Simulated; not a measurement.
C2H3FS: results and run times by method

C2H3FS has 7 atoms, and is taken here with a charge of +1 and with spin multiplicity 2. A run at the CCSD(T)/def2-TZVPP level (177 basis functions) took 7.6 min, on 2 threads of an Arm Neoverse V2. Every run below took under ten minutes.

Neighbour distances include: C–S 1.75 Å, C–F 1.34 Å, C–C 1.32 Å, S–H 1.34 Å. Single points, computed with an electronic-structure code. Settings: unrestricted. Hardware for each run: 2 threads of an Arm Neoverse V2.

Method     Basis                       Energy (hartree)  Correlation energy (hartree)  Wall time  Notes
PBE-D4     def2-TZVPP (177 functions)  −575.41481        –                             3.3 s
r²SCAN-D4  def2-TZVPP (177 functions)  −575.66214        –                             6.5 s
B3LYP-D4   def2-TZVPP (177 functions)  −575.79874        –                             3.7 s
PBE0-D4    def2-TZVPP (177 functions)  −575.44563        –                             3.8 s
ωB97M-V    def2-TZVPP (177 functions)  −575.68638        –                             13 s
B2PLYP     def2-TZVPP (177 functions)  −575.51910        –                             7.0 s      8 frozen orbitals
MP2        def2-QZVPP (331 functions)  −574.97699        −0.75861                      23 s       8 frozen orbitals
CCSD(T)    def2-TZVPP (177 functions)  −574.96952        −0.77033                      7.6 min    8 frozen orbitals

No ratio to PBE-D4/def2-TZVPP is drawn for the higher levels, because of different settings or searches for a lower state.

The CCSD(T)/def2-TZVPP run was launched with:
    dft run in.yaml --threads 2 --pin off --events-out ev --progress --plain --max-ram 4352MiB

Each time is the wall time of a single run on a shared host, where other jobs can slow it. The times of the program are those of a development build of December 2026. Unless noted, its times include a search for a lower state from other starts. The results hold for the settings shown, and need not be converged.
